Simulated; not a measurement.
# The cost of calculations on CH2Cl2Si

CH2Cl2Si has 6 atoms, and is taken here as neutral and with spin multiplicity 1. A run at the CCSD(T)/def2-SVP level (78 basis functions) needed 3.6 s, on 1 thread of an Intel Xeon Platinum 8375C (Ice Lake). Every run below took under ten seconds.

Neighbour distances: Si–Cl 2.06 to 2.13 Å, Si–C 1.83 Å, Si–H 1.48 Å, C–H 1.11 Å. Single points, computed with an electronic-structure code. Settings: def2-SVP (78 functions). Hardware for each run: 1 thread of an Intel Xeon Platinum 8375C (Ice Lake).

| Method | Energy (hartree) | Correlation energy (hartree) | Wall time | Notes |
| --- | --- | --- | --- | --- |
| PBE | −1248.14924 | – | 1.3 s |  |
| SVWN5 | −1244.23523 | – | 0.85 s |  |
| r²SCAN | −1248.62332 | – | 3.6 s |  |
| HF | −1246.49873 | – | 0.89 s |  |
| B3LYP | −1248.77418 | – | 1.9 s |  |
| PBE0-D4 | −1248.26073 | – | 2.1 s |  |
| ωB97M-V | −1248.65174 | – | 9.3 s |  |
| B2PLYP | −1248.25856 | – | 2.9 s | 16 frozen orbitals |
| MP2 | −1246.96555 | −0.46682 | 1.4 s | 16 frozen orbitals |
| RPA@PBE | −1247.26264 | −0.81067 | 4.5 s | 16 frozen orbitals |
| CCSD(T) | −1247.03264 | −0.53391 | 3.6 s | 16 frozen orbitals |

With matching settings and hardware, B2PLYP took about 2.3 times as long as PBE, MP2 about 1.1 times and RPA@PBE about 3.5 times. No ratio to PBE is drawn for r²SCAN or CCSD(T), since the runs differ in settings. MP2 gives 87 % of the correlation energy of CCSD(T).

The CCSD(T) run was launched with `dft run job.yaml --threads 1 --pin off --max-ram 3480MiB --events-out events.jsonl --progress --plain --runs-dir runs`.

Each time is the wall time of a single run on a shared host, where other jobs can slow it. The program was a development build of December 2026, and later builds may differ in speed. Unless noted, its times include a search for a lower state from other starts. The results hold for the settings shown, and need not be converged.
